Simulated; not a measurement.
# CH10FNSi at 12 levels of theory: results, times and hardware

CH10FNSi has 14 atoms, and is taken here as neutral and with spin multiplicity 1. A run at the CCSD(T)/def2-TZVPP level (275 basis functions) needed 2.0 min, on 8 threads of an Arm Neoverse V2. Every run below took under five minutes.

Neighbour distances include: Si–N 1.76 Å, Si–C 1.86 Å, Si–H 1.48 to 1.49 Å, F–H 0.96 Å. No bond of normal length joins CH7NSi, H2 and HF, which come within 1.65 Å. The geometry need not be a minimum. Single points, run with an electronic-structure code. Each one ran with 8 threads of an Arm Neoverse V2.

| Method | Basis | Energy (hartree) | Correlation energy (hartree) | HOMO–LUMO gap (eV) | Wall time | Notes |
| --- | --- | --- | --- | --- | --- | --- |
| BLYP-D4 | def2-TZVPP (275 functions) | −488.27796 | – | – | 1.3 s |  |
| PBE-D4 | def2-TZVPP (275 functions) | −487.95040 | – | – | 1.3 s |  |
| B97M-V | def2-TZVPP (275 functions) | −488.20727 | – | – | 5.5 s |  |
| r²SCAN-D4 | def2-TZVPP (275 functions) | −488.20280 | – | – | 2.4 s |  |
| HF | STO-3G (34 functions) | −480.54783 | – | – | 0.10 s |  |
| B3LYP-D4 | def2-TZVPP (275 functions) | −488.38183 | – | – | 1.7 s |  |
| PBE0-D4 | def2-TZVPP (275 functions) | −487.99605 | – | 8.61 | 1.8 s |  |
| ωB97M-V | def2-TZVPP (275 functions) | −488.21040 | – | – | 4.6 s |  |
| PBE-QIDH | def2-TZVPP (275 functions) | −487.88640 | – | – | 3.4 s | 8 frozen orbitals |
| MP2 | def2-QZVPP (541 functions) | −487.54589 | −0.90352 | – | 15 s | 8 frozen orbitals |
| RPA@PBE | def2-TZVPP (275 functions) | −487.97966 | −1.40510 | – | 3.5 s | 8 frozen orbitals |
| CCSD(T) | def2-TZVPP (275 functions) | −487.53875 | −0.91544 | – | 2.0 min | 8 frozen orbitals |

With matching settings and hardware, PBE-QIDH/def2-TZVPP took about 2.7 times as long as PBE-D4/def2-TZVPP, RPA@PBE/def2-TZVPP about 2.7 times and CCSD(T)/def2-TZVPP about 93 times. No ratio to PBE-D4/def2-TZVPP is drawn for MP2/def2-QZVPP, since the runs differ in settings.

The CCSD(T)/def2-TZVPP run was launched with `dft run in.yaml --threads 8 --pin off --events-out ev --progress --plain --max-ram 19148MiB`.

Each time is the wall time of a single run on a shared host, where other jobs can slow it. The program was a development build of December 2026, and later builds may differ in speed. Unless noted, its times include a search for a lower state from other starts. Results belong to these settings; their convergence is not shown here.
